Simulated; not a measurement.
The cost of calculations on C2H4O

C2H4O (SMILES C=[O+][CH2-]) has 7 atoms, and is taken here as neutral and with spin multiplicity 1. A run at the r²SCAN-D4/def2-SVP level (62 basis functions) took 0.62 s, on 2 threads of an Arm Neoverse V2.

Neighbour distances: C–O 1.29 Å, C–H 1.07 to 1.08 Å. Single points, run with an electronic-structure code. Hardware for each run: 2 threads of an Arm Neoverse V2.

Method     Basis                    Energy (hartree)  Wall time  Notes
r²SCAN-D4  def2-SVP (62 functions)  −153.51101        0.62 s     no search from other starts
HF         STO-3G (19 functions)    −150.78509        0.06 s

No ratio is drawn from the two times, since the runs differ in settings.

The r²SCAN-D4/def2-SVP run was launched with:
    dft run input.yaml --threads 2 --pin off --max-ram 4350MiB --events-out events.jsonl --progress --plain --runs-dir runs

Each time is the wall time of a single run on a host shared with other jobs, which makes it rough. The program was a development build of December 2026, and later builds may differ in speed. Unless noted, its times include a search for a lower state from other starts. The results hold for the settings shown, and need not be converged.
